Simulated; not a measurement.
# Timings for CClOSi: r²SCAN, MP2 and more

CClOSi (SMILES O=C=[Si]Cl) has 4 atoms, and is taken here as neutral and with spin multiplicity 2. A run at the MP2/def2-TZVPP level (146 basis functions) finished in 18 s, on 1 thread of an AMD EPYC (Zen 3).

Neighbour distances: Si–Cl 2.14 Å, Si–C 1.90 Å, C–O 1.15 Å. Single points, computed with an electronic-structure code. Settings: unrestricted. Each one ran with 1 thread of an AMD EPYC (Zen 3).
- PBE0 (def2-TZVPD, 166 functions; also forces): 25 s; energy −862.67873 hartree, dipole 1.22 D
- MP2 (def2-TZVPP, 146 functions; 12 frozen orbitals): 18 s; energy −861.86697 hartree, correlation energy −0.64301 hartree
- CCSD(T) (def2-SVP, 64 functions; 12 frozen orbitals): 14 s; energy −861.36855 hartree, correlation energy −0.54636 hartree

No ratio to PBE0/def2-TZVPD is drawn for MP2/def2-TZVPP or CCSD(T)/def2-SVP, since the runs differ in settings.

Another geometry was used too. Neighbour distances: Si–Cl 2.03 Å, Si–C 1.80 Å, C–O 1.18 Å. Single point, run with an electronic-structure code. Settings: def2-SVP (64 functions); unrestricted; no search from other starts. r²SCAN-D4 took 5.7 s on 1 thread of an AMD EPYC (Zen 3). Result: energy −862.55990 hartree.

The MP2/def2-TZVPP run was launched with `dft run input.yaml --threads 1 --pin off --max-ram 2610MiB --events-out events.jsonl --progress --plain --runs-dir runs`.

Each time is the wall time of a single run on a shared host, where other jobs can slow it. The program was a development build of December 2026, and later builds may differ in speed. Unless noted, its times include a search for a lower state from other starts. The results hold for the settings shown, and need not be converged.
